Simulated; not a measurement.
Timings for Ga9N10H26: PBE, PBE0 and more

Ga9N10H26 has 45 atoms, and is taken here as neutral and with spin multiplicity 2. A run at the PBE0-D4/def2-TZVP level (898 basis functions) finished in 42 s, on one NVIDIA H100 GPU and 5 threads of an AMD EPYC 7R13 (Zen 3).

Neighbour distances: Ga–N 1.91 to 2.08 Å, Ga–H 1.55 to 1.59 Å, N–H 1.02 to 1.03 Å. Single points, run with an electronic-structure code. Settings: def2-TZVP (898 functions); unrestricted; no search from other starts; density fitting. Each one ran with one NVIDIA H100 GPU and 5 threads of an AMD EPYC 7R13 (Zen 3).

Method   Energy (hartree)  Wall time  Notes
LDA      −17855.86360      26 s       started from an earlier run
PBE-D4   −17884.37998      29 s       started from an earlier run
PBE0-D4  −17884.77869      42 s

No ratio to PBE-D4 is drawn for PBE0-D4, since the runs differ in settings. A busy host probably lengthened the run of PBE-D4.

The PBE0-D4 run was launched with:
    dft run in.yaml --threads 5 --pin off --events-out ev --progress --plain --max-ram 66560MiB --backend cuda --devices 0, --max-vram 37GiB

Each time is the wall time of a single run on a shared host, where other jobs can slow it. Other jobs may have used the GPU too. The times of the program are those of a development build of December 2026. Results belong to these settings; their convergence is not shown here.
